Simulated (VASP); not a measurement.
# ReOBr: results and run times by method

The system is a crystal of composition ReOBr. A run at the r²SCAN level (6 atoms, 7×7×4 k mesh) needed 5.6 min in VASP, with 1 MPI rank on an AMD EPYC 7R13 (Zen 3).

Cell: 6 atoms, space group P4/nmm, edges of 3.752, 3.752 and 6.360 Å, angles of 90°, 14.92 Å³ per atom. Single point with forces, stress and fields on a grid, computed with VASP 6.6.1. Settings: plane waves to 600 eV with PAW (Br, O, Re); a 5×5×3 k mesh; no spin polarisation. PBE took 23 s with 1 MPI rank on an AMD EPYC 9R45 (Zen 5). Result: no gap, pressure −3.0 GPa, largest force 0.868 eV/Å.

The forces show that the atoms are well away from equilibrium.

Another cell: 6 atoms, space group P4/nmm, edges of 3.736, 3.736 and 7.171 Å, angles of 90°, 16.68 Å³ per atom. Single point with forces, stress and populations, run with VASP 6.6.1. Settings: plane waves to 520 eV with PAW (Br, O, Re); a 7×7×4 k mesh; no spin polarisation. r²SCAN took 5.6 min with 1 MPI rank on an AMD EPYC 7R13 (Zen 3). Result: no gap, pressure −17.2 GPa, largest force 3.971 eV/Å.

The forces show that the atoms are well away from equilibrium. The time of r²SCAN includes a first step with PBE, which took 80 s.

Each step of the r²SCAN run was launched with `mpirun -np 1 vasp_std > vasp.out`.

Each time is the wall time of a single run on a host shared with other jobs, which makes it rough. Results belong to these settings; their convergence is not shown here.
